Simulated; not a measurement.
# CH2F2GeSi: results and run times by method

CH2F2GeSi has 7 atoms, and is taken here as neutral and with spin multiplicity 1. A run at the r²SCAN-D4/def2-SVP level (102 basis functions) took 5.7 s, on 2 threads of an AMD EPYC (Zen 3).

Neighbour distances include: Ge–F 1.85 Å, Ge–C 2.06 Å, Si–F 1.69 Å, Si–C 1.89 Å. Single points, computed with an electronic-structure code. Hardware for each run: 2 threads of an AMD EPYC (Zen 3).

| Method | Basis | Energy (hartree) | Wall time | Notes |
| --- | --- | --- | --- | --- |
| r²SCAN-D4 | def2-SVP (102 functions) | −2604.84494 | 5.7 s | no search from other starts |
| HF | STO-3G (44 functions) | −2571.94106 | 1.8 s |  |

No cost ratio is given, since the runs differ in settings.

The r²SCAN-D4/def2-SVP run was launched with `dft run input.yaml --threads 2 --pin off --max-ram 4350MiB --events-out events.jsonl --progress --plain --runs-dir runs`.

Each time is the wall time of a single run on a shared host, where other jobs can slow it. The program was a development build of December 2026, and later builds may differ in speed. Unless noted, its times include a search for a lower state from other starts. Results belong to these settings; their convergence is not shown here.
